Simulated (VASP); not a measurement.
# The cost of calculations on La3Au

The system is a crystal of composition La3Au. A relaxation of cell and atoms at the r²SCAN level (4 atoms, 5×5×5 k mesh) finished in 9.7 min in VASP, with 1 MPI rank on an Intel Xeon.

Starting cell: 4 atoms, space group Pm-3m, edges of 4.890 Å, angles of 90°, 29.23 Å³ per atom. Relaxations of cell and atoms, computed with VASP 6.6.1. Settings: no spin polarisation. Each run used 1 MPI rank on an Intel Xeon.
- PBEsol (plane waves to 500 eV with PAW (Au, La); 8×8×8 mesh): 3.8 min; relaxed volume 28.34 Å³/atom, no gap
- r²SCAN (plane waves to 550 eV with PAW (Au, La); 5×5×5 mesh): 9.7 min; relaxed volume 29.84 Å³/atom, no gap

No cost ratio is given, since the runs differ in settings. The time of r²SCAN includes a first relaxation with PBE, which took 1.7 min.

Each step of the r²SCAN run was launched with `mpirun -np 1 vasp_std > vasp.out`.

Each time is the wall time of a single run on a host shared with other jobs, which makes it rough. Results belong to these settings; their convergence is not shown here.
